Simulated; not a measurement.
# C35H23N7: results and run times by method

C35H23N7 has 65 atoms, and is taken here with a charge of −1 and with spin multiplicity 2. A run at the PBE0-D4/def2-SVP level (703 basis functions) needed 13 s, on one NVIDIA H100 GPU and 2 threads of an AMD EPYC 7R13 (Zen 3).

Neighbour distances: C–N 1.33 to 1.35 Å, C–C 1.39 to 1.48 Å, C–H 1.10 to 1.11 Å. Single points, run with an electronic-structure code. Settings: def2-SVP (703 functions); unrestricted; no search from other starts; density fitting. Each run used one NVIDIA H100 GPU and 2 threads of an AMD EPYC 7R13 (Zen 3).

| Method | Energy (hartree) | Wall time | Notes |
| --- | --- | --- | --- |
| PBE-D4 | −1727.69467 | 9.5 s | started from an earlier run |
| PBE0-D4 | −1727.77177 | 13 s |  |

No cost ratio is given, since the runs differ in settings.

The PBE0-D4 run was launched with `dft run in.yaml --threads 2 --pin off --events-out ev --progress --plain --max-ram 32768MiB --backend cuda --devices 0, --max-vram 18GiB`.

Each time is the wall time of a single run on a shared host, where other jobs can slow it. Other jobs may have used the GPU too. The times of the program are those of a development build of December 2026. The results hold for the settings shown, and need not be converged.
